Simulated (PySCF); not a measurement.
# C2H11NOSi2 at 2 levels of theory: results, times and hardware

C2H11NOSi2 (SMILES COC[SiH2][SiH2]N) has 17 atoms, and is taken here as neutral and with spin multiplicity 1. An NMR calculation at the PBE0/pcSseg-1 level (171 basis functions) took 37 s in PySCF, on 1 thread of an Arm Neoverse N1.

Neighbour distances include: Si–Si 2.34 Å, Si–N 1.74 Å, Si–C 1.90 Å, C–O 1.39 to 1.40 Å. NMR calculations, computed with PySCF 2.14.0 (with in-house routines). Settings: pcSseg-1 (171 functions); density fitting. Each one ran with 1 thread of an Arm Neoverse N1.

| Method | Mean C shielding (ppm) | Mean H shielding (ppm) | HOMO–LUMO gap (eV) | Wall time | Notes |
| --- | --- | --- | --- | --- | --- |
| PBE | 115.2 | 28.12 | 4.95 | 46 s |  |
| PBE0 | 122.7 | 28.24 | 7.21 | 37 s | continuum solvent, cyclohexane |

No ratio is drawn from the two times, since the runs differ in settings.

Times are wall-clock times, each measured once on a shared host, where other jobs can slow it. Results belong to these settings; their convergence is not shown here.
